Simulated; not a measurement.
# Hf32NO62 at 2 levels of theory: results, times and hardware

The system is a supercell of composition Hf32NO62 with a charge of −1 per cell. A run at the HSE06 level (95 atoms, 1×1×1 shifted k mesh) took 52 s, on one NVIDIA GB200 GPU and 8 threads of an Arm Neoverse V2.

Cell: 95 atoms, edges of 10.192, 10.353 and 10.541 Å, angles of 90°, 99.6° and 90°, 11.54 Å³ per atom. Single points with forces, populations and analysis of states, computed with an electronic-structure code. Settings: a 1×1×1 shifted k mesh; no spin polarisation; symmetry off. Each one ran with one NVIDIA GB200 GPU and 8 threads of an Arm Neoverse V2.

| Method | Basis | Gap (eV) | Largest force (eV/Å) | Wall time |
| --- | --- | --- | --- | --- |
| r²SCAN | PAW, 500 eV | 1.87 | 0.143 | 5.5 s |
| HSE06 | PAW, 420 eV | 2.54 | 0.197 | 52 s |

No cost ratio is given, since the runs differ in settings.

The HSE06 run was launched with `dft run in.yaml --threads 8 --pin off --max-ram 118750MiB --runs-dir r --events-out ev --progress --plain --backend cuda --devices 0, --max-vram 170GiB`.

Each time is the wall time of a single run on a shared host, where other jobs can slow it. Other jobs may have used the GPU too. The times of the program are those of a development build of December 2026. Gaps lie between the cell's highest filled and lowest empty level on the k mesh. Results belong to these settings; their convergence is not shown here.
